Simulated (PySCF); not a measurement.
# C6H9 at 2 levels of theory: results, times and hardware

C6H9 (SMILES CCc1c[c+]1C) has 15 atoms, and is taken here with a charge of +1 and with spin multiplicity 1. A TDDFT calculation at the PBE0/def2-SVPD level (192 basis functions) finished in 18 s in PySCF, on 1 thread of an Arm Neoverse V1.

Neighbour distances: C–C 1.38 to 1.53 Å, C–H 1.07 to 1.10 Å. TDDFT calculations with polarisability, computed with PySCF 2.14.0 (with in-house routines). Settings: density fitting. Hardware for each run: 1 thread of an Arm Neoverse V1.

| Method | Basis | Lowest singlet excitation (eV) | HOMO–LUMO gap (eV) | Wall time | Notes |
| --- | --- | --- | --- | --- | --- |
| BP86 | 6-311G** (162 functions) | 5.97 | 5.87 | 11 s | 3 singlets; continuum solvent, dimethylsulfoxide |
| PBE0 | def2-SVPD (192 functions) | 6.38 | 7.96 | 18 s | 6 singlets and 2 triplets |

No cost ratio is given, since the runs differ in settings.

Times are wall-clock times, each measured once on a host shared with other jobs, which makes it rough. The results hold for the settings shown, and need not be converged.
